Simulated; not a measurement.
The cost of calculations on As2Te2

As2Te2 has 4 atoms, and is taken here with a charge of +1 and with spin multiplicity 2. A run at the CCSD(T)/def2-SVP level (116 basis functions) needed 70 s, on 4 threads of an Arm Neoverse V1, building on an earlier run. Every run below took under five minutes.

Neighbour distances: As–Te 2.65 Å, As–As 2.42 Å. Single points, run with an electronic-structure code. Settings: unrestricted; no search from other starts; core potential. Each one ran with 4 threads of an Arm Neoverse V1.

Method     Basis                      Energy (hartree)  Correlation energy (hartree)  Wall time  Notes
PBE-D4     def2-TZVP (196 functions)  −5006.97431       –                             4.3 s      started from an earlier run
r²SCAN-D4  def2-TZVP (196 functions)  −5007.82322       –                             12 s       started from an earlier run
PBE0-D4    def2-TZVP (196 functions)  −5007.11498       –                             14 s
CCSD(T)    def2-SVP (116 functions)   −5002.35079       −0.71112                      70 s       26 frozen orbitals; started from an earlier run

No ratio to PBE-D4/def2-TZVP is drawn for r²SCAN-D4/def2-TZVP, PBE0-D4/def2-TZVP or CCSD(T)/def2-SVP, because of different settings or a start from an earlier run.

The CCSD(T)/def2-SVP run was launched with:
    dft run in.yaml --threads 4 --pin off --events-out ev --progress --plain --max-ram 4787MiB

Times are wall-clock times, each measured once on a shared host, where other jobs can slow it. The program was a development build of December 2026, and later builds may differ in speed. Results belong to these settings; their convergence is not shown here.
